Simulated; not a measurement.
# CH4AlGaSn at 2 levels of theory: results, times and hardware

CH4AlGaSn has 8 atoms, and is taken here as neutral and with spin multiplicity 1. A run at the r²SCAN-D4/def2-SVP level (110 basis functions) finished in 2.5 s, on 2 threads of an Arm Neoverse V1. Every run below took under ten seconds.

Neighbour distances include: Al–Sn 3.07 Å, Sn–C 2.02 Å, Ga–C 2.12 Å, Al–C 1.96 Å. No bond of normal length joins CH2AlGaSn, H and H, which come within 0.83 Å. Single points, computed with an electronic-structure code. Each one ran with 2 threads of an Arm Neoverse V1.
- r²SCAN-D4 (def2-SVP, 110 functions; no search from other starts; core potential): 2.5 s; energy −2421.66694 hartree
- HF (STO-3G, 63 functions): 5.7 s; energy −8142.68148 hartree

No cost ratio is given, since the runs differ in settings.

The r²SCAN-D4/def2-SVP run was launched with `dft run input.yaml --threads 2 --pin off --max-ram 4350MiB --events-out events.jsonl --progress --plain --runs-dir runs`.

Times are wall-clock times, each measured once on a host shared with other jobs, which makes it rough. The program was a development build of December 2026, and later builds may differ in speed. Unless noted, its times include a search for a lower state from other starts. Results belong to these settings; their convergence is not shown here.
